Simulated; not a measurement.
# CoH12O6 at 6 levels of theory: results, times and hardware

CoH12O6 has 19 atoms, and is taken here with a charge of +2 and with spin multiplicity 2. A run at the MP2/def2-TZVP level (303 basis functions) finished in 32 s, on 4 threads of an Intel Xeon 6975P-C (Granite Rapids), building on an earlier run. Every run below took under a minute.

Neighbour distances: Co–O 1.99 to 2.11 Å, O–H 0.97 Å. Single points, run with an electronic-structure code. Settings: def2-TZVP (303 functions); unrestricted; no search from other starts; started from an earlier run. Hardware for each run: 4 threads of an Intel Xeon 6975P-C (Granite Rapids).
- PBE-D4: 11 s; energy −1840.35050 hartree
- B97M-V: 48 s; energy −1840.63401 hartree
- r²SCAN-D4: 25 s; energy −1840.85009 hartree
- PBE0-D4: 29 s; energy −1840.36926 hartree
- B2PLYP (11 frozen orbitals): 32 s; energy −1840.55179 hartree
- MP2 (11 frozen orbitals): 32 s; energy −1839.33252 hartree, correlation energy −1.98283 hartree

No ratio to PBE-D4 is drawn for the higher levels, because of a start from an earlier run. ⟨S²⟩ of the unrestricted determinant reaches 1.54, against 0.75 for a pure spin state.

The MP2 run was launched with `dft run in.yaml --threads 4 --pin off --events-out ev --progress --plain --max-ram 9574MiB`.

Times are wall-clock times, each measured once on a shared host, where other jobs can slow it. The program was a development build of December 2026, and later builds may differ in speed. Results belong to these settings; their convergence is not shown here.
